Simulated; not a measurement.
# The cost of calculations on C3H5LiO

C3H5LiO (SMILES [Li][O]CC=C) has 10 atoms, and is taken here as neutral and with spin multiplicity 1. A run at the r²SCAN-D4/def2-SVP level (90 basis functions) finished in 3.3 s, on 1 thread of an Arm Neoverse V2. Every run below took under ten seconds.

Neighbour distances: C–O 1.38 Å, C–C 1.32 to 1.50 Å, Li–O 1.54 Å, C–H 1.08 to 1.11 Å. Single points, computed with an electronic-structure code. Each run used 1 thread of an Arm Neoverse V2.

| Method | Basis | Energy (hartree) | Wall time | Notes |
| --- | --- | --- | --- | --- |
| r²SCAN-D4 | def2-SVP (90 functions) | −199.79992 | 3.3 s | no search from other starts |
| HF | STO-3G (30 functions) | −196.28664 | 0.32 s |  |

No ratio is drawn from the two times, since the runs differ in settings.

The r²SCAN-D4/def2-SVP run was launched with `dft run input.yaml --threads 1 --pin off --max-ram 2610MiB --events-out events.jsonl --progress --plain --runs-dir runs`.

Times are wall-clock times, each measured once on a host shared with other jobs, which makes it rough. The program was a development build of December 2026, and later builds may differ in speed. Unless noted, its times include a search for a lower state from other starts. The results hold for the settings shown, and need not be converged.
